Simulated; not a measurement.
# How long does r²SCAN take for AlGe2HCl?

AlGe2HCl (SMILES [Cl][AlH][Ge]#[Ge+]) has 5 atoms, and is taken here with a charge of +1 and with spin multiplicity 3, which need not be its ground state. A run at the r²SCAN-D4/def2-SVP level (105 basis functions) took 12 s, on 1 thread of an Intel Xeon at 2.5 GHz (Skylake/Cascade Lake).

Neighbour distances: Ge–Ge 2.38 Å, Al–Ge 2.59 Å, Al–Cl 1.99 Å, Al–H 1.53 Å. Single points, computed with an electronic-structure code. Settings: unrestricted. Hardware for each run: 1 thread of an Intel Xeon at 2.5 GHz (Skylake/Cascade Lake).
- r²SCAN-D4 (def2-SVP, 105 functions; no search from other starts): 12 s; energy −4856.18559 hartree
- HF (STO-3G, 55 functions): 24 s; energy −4797.54796 hartree

No cost ratio is given, since the runs differ in settings. A busy host probably lengthened the run of HF/STO-3G.

The r²SCAN-D4/def2-SVP run was launched with `dft run input.yaml --threads 1 --pin off --max-ram 2610MiB --events-out events.jsonl --progress --plain --runs-dir runs`.

Each time is the wall time of a single run on a shared host, where other jobs can slow it. The program was a development build of December 2026, and later builds may differ in speed. Unless noted, its times include a search for a lower state from other starts. The results hold for the settings shown, and need not be converged.
